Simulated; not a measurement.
SiNH6Cl2F at 12 levels of theory: results, times and hardware

SiNH6Cl2F has 11 atoms, and is taken here as neutral and with spin multiplicity 1. A run at the CCSD(T)/def2-TZVPP level (272 basis functions) needed 3.1 min, on 8 threads of an Arm Neoverse V1.

Neighbour distances: Si–Cl 2.05 to 2.12 Å, Si–N 1.84 Å, Si–H 1.47 Å, N–H 1.02 to 1.13 Å. No bond of normal length joins SiNH4Cl2, H, H and F, which come within 0.92 Å. The geometry comes from a search for a transition state. Single points, computed with an electronic-structure code. Each one ran with 8 threads of an Arm Neoverse V1.

Method     Basis                       Energy (hartree)  Correlation energy (hartree)  HOMO–LUMO gap (eV)  Wall time  Notes
LDA        def2-TZVPP (272 functions)  −1363.04018       –                             –                   1.2 s
PBE-D4     def2-TZVPP (272 functions)  −1367.60184       –                             –                   1.8 s
B97M-V     def2-TZVPP (272 functions)  −1367.91886       –                             –                   7.0 s
r²SCAN-D4  def2-TZVPP (272 functions)  −1368.12834       –                             –                   3.5 s
HF         STO-3G (43 functions)       −1349.96714       –                             –                   0.15 s
B3LYP-D4   def2-TZVPP (272 functions)  −1368.35014       –                             –                   2.5 s
PBE0-D4    def2-TZVPP (272 functions)  −1367.70340       –                             7.96                5.5 s
ωB97M-V    def2-TZVPP (272 functions)  −1368.15171       –                             –                   10 s
PBE-QIDH   def2-TZVPP (272 functions)  −1367.42650       –                             –                   11 s       17 frozen orbitals
MP2        def2-QZVPP (504 functions)  −1366.64096       −1.14325                      –                   45 s       17 frozen orbitals
RPA@PBE    def2-TZVPP (272 functions)  −1367.07837       −1.69484                      –                   9.5 s      17 frozen orbitals
CCSD(T)    def2-TZVPP (272 functions)  −1366.59723       −1.14149                      –                   3.1 min    17 frozen orbitals

On like hardware and at like settings, ωB97M-V/def2-TZVPP took about 5.5 times as long as PBE-D4/def2-TZVPP, RPA@PBE/def2-TZVPP about 5.3 times and CCSD(T)/def2-TZVPP about 100 times. No ratio to PBE-D4/def2-TZVPP is drawn for PBE-QIDH/def2-TZVPP or MP2/def2-QZVPP, because of different settings or possibly different loads on the hosts.

The CCSD(T)/def2-TZVPP run was launched with:
    dft run in.yaml --threads 8 --pin off --events-out ev --progress --plain --max-ram 19148MiB

Each time is the wall time of a single run on a shared host, where other jobs can slow it. The program was a development build of December 2026, and later builds may differ in speed. Unless noted, its times include a search for a lower state from other starts. The results hold for the settings shown, and need not be converged.
